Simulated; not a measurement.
# CuS: results and run times by method

CuS has 2 atoms, and is taken here with a charge of +1 and with spin multiplicity 1. A run at the CCSD(T)/def2-QZVPP level (170 basis functions) needed 9.0 s, on one NVIDIA H100 GPU and 2 threads of an AMD EPYC 7R13 (Zen 3). Every run below took under five minutes.

Neighbour distances: Cu–S 2.08 Å. Single points, computed with an electronic-structure code.

| Method | Basis | Energy (hartree) | Correlation energy (hartree) | Wall time | Hardware | Notes |
| --- | --- | --- | --- | --- | --- | --- |
| BLYP | def2-QZVPP (170 functions) | −2038.54953 | – | 8.0 s | 1 × NVIDIA H100 + 2 threads, AMD EPYC 7R13 (Zen 3) | unrestricted |
| PBE | def2-QZVPP (170 functions) | −2038.02836 | – | 7.5 s | 1 × NVIDIA H100 + 2 threads, AMD EPYC 7R13 (Zen 3) | unrestricted |
| B97M-V | def2-QZVPP (170 functions) | −2037.98435 | – | 31 s | 1 × NVIDIA H100 + 2 threads, AMD EPYC 7R13 (Zen 3) | unrestricted |
| r²SCAN | def2-QZVPP (170 functions) | −2038.39667 | – | 12 s | 1 × NVIDIA H100 + 2 threads, AMD EPYC 7R13 (Zen 3) | unrestricted |
| HF | def2-QZVPP (170 functions) | −2036.24449 | – | 79 s | 1 thread, AMD EPYC 7R13 (Zen 3) | unrestricted |
| B3LYP | def2-QZVPP (170 functions) | −2038.50136 | – | 11 s | 1 × NVIDIA H100 + 2 threads, AMD EPYC 7R13 (Zen 3) | unrestricted |
| PBE0 | def2-QZVPP (170 functions) | −2038.04992 | – | 16 s | 1 × NVIDIA H100 + 2 threads, AMD EPYC 7R13 (Zen 3) | unrestricted |
| ωB97M-V | def2-QZVPP (170 functions) | −2038.31698 | – | 10 s | 1 × NVIDIA H100 + 2 threads, AMD EPYC 7R13 (Zen 3) | unrestricted |
| B2PLYP | def2-QZVPP (170 functions) | −2038.04090 | – | 4.8 s | 1 × NVIDIA H100 + 2 threads, AMD EPYC 7R13 (Zen 3) | 14 frozen orbitals; unrestricted |
| MP2 | def2-SVP (49 functions) | −2036.16071 | −0.39657 | 1.3 s | 1 thread, Arm Neoverse V1 | 14 frozen orbitals |
| RPA@PBE | def2-SVP (49 functions) | −2036.33148 | −0.56924 | 23 s | 1 thread, Arm Neoverse V1 | 14 frozen orbitals; unrestricted |
| CCSD(T) | def2-QZVPP (170 functions) | −2036.84066 | −0.66091 | 9.0 s | 1 × NVIDIA H100 + 2 threads, AMD EPYC 7R13 (Zen 3) | 14 frozen orbitals |

No ratio to PBE/def2-QZVPP is drawn for the higher levels, because of different hardware or settings or searches for a lower state. ⟨S²⟩ of the unrestricted determinant reaches 1.03, against 0.00 for a pure spin state. The T1 diagnostic reaches 0.046, so coupled cluster is less dependable here than usual.

The CCSD(T)/def2-QZVPP run was launched with `dft run in.yaml --threads 2 --pin off --events-out ev --progress --plain --max-ram 16896MiB --backend cuda --devices 0, --max-vram 18GiB`.

Each time is the wall time of a single run on a shared host, where other jobs can slow it. Other jobs may have used the GPU too. The times of the program are those of a development build of December 2026. Unless noted, its times include a search for a lower state from other starts. The results hold for the settings shown, and need not be converged.
